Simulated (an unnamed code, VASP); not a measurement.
# How long does r²SCAN take for ZnTeS4?

The system is a crystal of composition ZnTeS4. A relaxation of cell and atoms at the r²SCAN+rVV10 level (6 atoms, 6×6×6 k mesh) took 98 s in the unnamed code, on 2 threads of an AMD EPYC 7R13 (Zen 3).

Starting cell: 6 atoms, space group I4, edges of 5.470 Å, angles of 113.2°, 113.2° and 102.2°, 20.74 Å³ per atom. Relaxation of cell and atoms, run with the unnamed code. Further output: fields on a grid. Settings: plane waves to 500 eV with PAW; a 6×6×6 k mesh; no spin polarisation. r²SCAN+rVV10 took 98 s on 2 threads of an AMD EPYC 7R13 (Zen 3). Result: relaxed volume 21.33 Å³/atom, gap 0.05 eV.

The cell is the same as at the start above. Single point with forces and stress, computed with VASP 6.6.1. Settings: plane waves to 500 eV with PAW (S, Te, Zn); a 6×6×6 k mesh; no spin polarisation; PBEsol with 1 MPI rank on an AMD EPYC (Zen 5). Result: no gap, pressure −0.1 GPa, largest force 0.090 eV/Å.

The r²SCAN+rVV10 run was launched with `dft run input.yaml --threads 2 --pin off --max-ram 29491MiB --backend cpu --events-out ev --progress --plain --runs-dir out`.

Times are wall-clock times, each measured once on a host shared with other jobs, which makes it rough. The unnamed code was a development build of December 2026, and later builds may differ in speed. Gaps are read on the k mesh, which can miss the band edges. The results hold for the settings shown, and need not be converged.
